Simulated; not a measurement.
# C2H6BiI: results and run times by method

C2H6BiI has 10 atoms, and is taken here as neutral and with spin multiplicity 1. A run at the CCSD(T)/def2-SVP level (110 basis functions) took 10 s, on 4 threads of an Arm Neoverse V2, building on an earlier run. Every run below took under a minute.

Neighbour distances: Bi–I 2.85 Å, C–Bi 2.28 Å, C–H 1.10 Å. Single points, computed with an electronic-structure code. Settings: no search from other starts; core potential; started from an earlier run. Hardware for each run: 4 threads of an Arm Neoverse V2.

| Method | Basis | Energy (hartree) | Correlation energy (hartree) | HOMO–LUMO gap (eV) | Dipole (D) | Wall time | Notes |
| --- | --- | --- | --- | --- | --- | --- | --- |
| BLYP-D4 | def2-TZVP (198 functions) | −592.12773 | – | 3.18 | – | 1.6 s |  |
| PBE-D4 | def2-TZVP (198 functions) | −592.15154 | – | 3.27 | – | 1.5 s |  |
| B97M-V | def2-TZVP (198 functions) | −592.22091 | – | 3.71 | – | 7.0 s |  |
| r²SCAN-D4 | def2-TZVP (198 functions) | −592.41012 | – | 3.67 | 3.42 | 3.7 s | also forces |
| HF | def2-TZVP (198 functions) | −589.51177 | – | 10.00 | – | 2.0 s |  |
| HSE06-D4 | def2-TZVP (198 functions) | −592.15548 | – | 4.24 | – | 2.5 s |  |
| PBE0-D4 | def2-TZVP (198 functions) | −592.16335 | – | 4.98 | – | 2.3 s |  |
| ωB97X-V | def2-TZVP (198 functions) | −592.17576 | – | 8.92 | – | 6.5 s |  |
| PBE-QIDH | def2-TZVP (198 functions) | −591.76167 | – | – | – | 4.0 s | 10 frozen orbitals |
| MP2 | def2-TZVP (198 functions) | −590.79507 | −1.28327 | – | – | 2.3 s | 10 frozen orbitals |
| RPA@PBE | def2-TZVP (198 functions) | −591.22248 | −1.75940 | – | – | 4.3 s | 10 frozen orbitals |
| CCSD(T) | def2-SVP (110 functions) | −590.00036 | −0.59690 | – | – | 10 s | 10 frozen orbitals |

No ratio to PBE-D4/def2-TZVP is drawn for the higher levels, because of different settings or a start from an earlier run.

The CCSD(T)/def2-SVP run was launched with `dft run in.yaml --threads 4 --pin off --events-out ev --progress --plain --max-ram 3916MiB`.

Each time is the wall time of a single run on a host shared with other jobs, which makes it rough. The program was a development build of December 2026, and later builds may differ in speed. Results belong to these settings; their convergence is not shown here.
